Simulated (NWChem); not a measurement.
# How long does B3LYP take for C3H3BCl?

C3H3BCl (SMILES ClB[c+]1cc1) has 8 atoms, and is taken here with a charge of +1 and with spin multiplicity 1. A run at the B3LYP/6-31G* level took 26 s in NWChem, on 1 thread of an AMD EPYC 9R14 (Zen 4). Every run below took under a minute.

Neighbour distances include: B–Cl 1.66 Å, C–C 1.37 to 1.39 Å, B–C 1.57 Å, C–H 1.07 Å. Single points with forces, run with NWChem 7.3.0. Hardware for each run: 1 thread of an AMD EPYC 9R14 (Zen 4).

| Method | Basis | Energy (hartree) | Wall time | Notes |
| --- | --- | --- | --- | --- |
| HF | 3-21G (55 functions) | −596.20100 | 2.9 s |  |
| B3LYP | 6-31G* | −600.82669 | 26 s | Cartesian functions |

No cost ratio is given, since the runs differ in settings.

The B3LYP/6-31G* run was launched with `nwchem m1.nw > m1.out`.

Each time is the wall time of a single run on a host shared with other jobs, which makes it rough. The results hold for the settings shown, and need not be converged.
